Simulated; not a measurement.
# LuYO3: results and run times by method

The system is a crystal of composition LuYO3. A run at the r²SCAN level (20 atoms, 4×3×5 k mesh) finished in 2.4 min, on 1 thread of an Intel Xeon Platinum 8259CL (Cascade Lake).

Cell: 20 atoms, space group Pnma, edges of 5.891, 8.219 and 5.605 Å, angles of 90°, 13.57 Å³ per atom. Single points with forces, stress, populations and field gradients, computed with an electronic-structure code. Settings: a 4×3×5 k mesh; no spin polarisation. Each run used 1 thread of an Intel Xeon Platinum 8259CL (Cascade Lake).

| Method | Basis | Gap (eV) | Pressure (GPa) | Largest force (eV/Å) | Wall time |
| --- | --- | --- | --- | --- | --- |
| PBE | PAW, 420 eV | 4.35 | 2.0 | 0.260 | 73 s |
| r²SCAN | PAW, 500 eV | 4.99 | −1.5 | 0.193 | 2.4 min |

No ratio is drawn from the two times, since the runs differ in settings.

The r²SCAN run was launched with `dft run input.yaml --threads 1 --pin off --max-ram 2560MiB --backend cpu --events-out ev --progress --plain --runs-dir out`.

Each time is the wall time of a single run on a host shared with other jobs, which makes it rough. The program was a development build of December 2026, and later builds may differ in speed. Gaps are read on the k mesh, which can miss the band edges. The results hold for the settings shown, and need not be converged.
